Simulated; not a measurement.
# GeSe: results and run times by method

The system is a crystal of composition GeSe. A run at the HSE06 level (2 atoms, 6×6×6 k mesh) finished in 92 s, on 2 threads of an Intel Xeon at 2.5 GHz (Skylake/Cascade Lake). Every run below took under five minutes.

Cell: 2 atoms, space group Pm-3m, edges of 3.470 Å, angles of 90°, 20.88 Å³ per atom. Single points with forces and stress, run with an electronic-structure code. Settings: no spin polarisation. Each run used 2 threads of an Intel Xeon at 2.5 GHz (Skylake/Cascade Lake).

| Method | Basis | k mesh | Gap (eV) | Pressure (GPa) | Wall time | Notes |
| --- | --- | --- | --- | --- | --- | --- |
| PBE | PAW, 420 eV | 8×8×8 | none | 0.4 | 4.9 s | also bands on a path |
| r²SCAN | PAW, 500 eV | 8×8×8 | none | 0.0 | 7.0 s | also bands on a path |
| HSE06 | PAW, 420 eV | 6×6×6 | none | −1.1 | 92 s |  |

No ratio to PBE is drawn for r²SCAN or HSE06, since the runs differ in settings.

Starting cell: 2 atoms, space group Pm-3m, edges of 3.479 Å, angles of 90°, 21.05 Å³ per atom. Relaxations of cell and atoms, run with an electronic-structure code. Settings: no spin polarisation.

| Method | Basis | k mesh | Relaxed volume (Å³/atom) | Gap (eV) | Wall time | Hardware |
| --- | --- | --- | --- | --- | --- | --- |
| PBE | PAW, 420 eV | 16×16×16 | 20.94 | none | 32 s | 1 thread, Intel Xeon at 2.7 GHz |
| r²SCAN | PAW, 500 eV | 6×6×6 | 20.88 | none | 16 s | 2 threads, Intel Xeon at 2.5 GHz (Skylake/Cascade Lake) |

No ratio is drawn from the two times, since the runs differ in hardware and settings.

The HSE06 run was launched with `dft run input.yaml --threads 2 --pin off --max-ram 2211MiB --backend cpu --events-out ev --progress --plain --runs-dir out`.

Times are wall-clock times, each measured once on a host shared with other jobs, which makes it rough. The program was a development build of December 2026, and later builds may differ in speed. Results belong to these settings; their convergence is not shown here.
